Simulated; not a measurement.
The cost of calculations on GaP

The system is a periodic cell of composition GaP. A run at the HSE06 level (24 atoms, 1×1×1 shifted k mesh) needed 49 s, on one NVIDIA H100 GPU and 2 threads of an AMD EPYC 7R13 (Zen 3).

Cell: 24 atoms, space group F-43m, edges of 7.691, 7.691 and 11.537 Å, angles of 60°, 20.11 Å³ per atom. Single points with forces, populations and analysis of states, run with an electronic-structure code. Settings: a 1×1×1 shifted k mesh; no spin polarisation; symmetry off.

Method  Basis        Gap (eV)  Largest force (eV/Å)  Wall time  Hardware                                            Notes
PBEsol  PAW, 420 eV  1.85      0.207                 8.6 s      2 threads, AMD EPYC 7R13 (Zen 3)                    also stress
r²SCAN  PAW, 500 eV  2.27      0.199                 24 s       2 threads, AMD EPYC 7R13 (Zen 3)
HSE06   PAW, 420 eV  –         0.179                 49 s       1 × NVIDIA H100 + 2 threads, AMD EPYC 7R13 (Zen 3)

No ratio to PBEsol is drawn for r²SCAN or HSE06, since the runs differ in hardware or settings. At one k point in this cell, the results of HSE06 may be off.

The HSE06 run was launched with:
    dft run in.yaml --threads 2 --pin off --max-ram 30400MiB --runs-dir r --events-out ev --progress --plain --backend cuda --devices 0, --max-vram 18GiB

Times are wall-clock times, each measured once on a host shared with other jobs, which makes it rough. Other jobs may have used the GPU too. The times of the program are those of a development build of December 2026. Gaps are read on the k mesh, which can miss the band edges. The 1×1×1 mesh is coarse, and a denser one would cost more. The results hold for the settings shown, and need not be converged.
